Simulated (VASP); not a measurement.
# The cost of calculations on InBi3O

The system is a crystal of composition InBi3O. A run at the r²SCAN level (5 atoms, 6×6×6 k mesh) took 4.6 min in VASP, with 1 MPI rank on an Intel Xeon (Emerald Rapids).

Cell: 5 atoms, space group Pm-3m, edges of 5.060 Å, angles of 90°, 25.91 Å³ per atom. Single points, run with VASP 6.6.1. Settings: a 6×6×6 k mesh; no spin polarisation.
- PBE (plane waves to 520 eV with PAW (Bi_d, In_d, O)): 1.8 min with 1 MPI rank on a virtual AMD Turin; no gap, pressure 0.0 GPa
- r²SCAN (plane waves to 660 eV with PAW (Bi_d, In_d, O)): 4.6 min with 1 MPI rank on an Intel Xeon (Emerald Rapids); no gap, pressure −1.6 GPa

No ratio is drawn from the two times, since the runs differ in hardware and settings. The time of r²SCAN includes a first step with PBE, which took 74 s. A busy host probably lengthened the run of PBE.

Each step of the r²SCAN run was launched with `mpirun -np 1 vasp_std > vasp.out`.

Each time is the wall time of a single run on a shared host, where other jobs can slow it. Results belong to these settings; their convergence is not shown here.
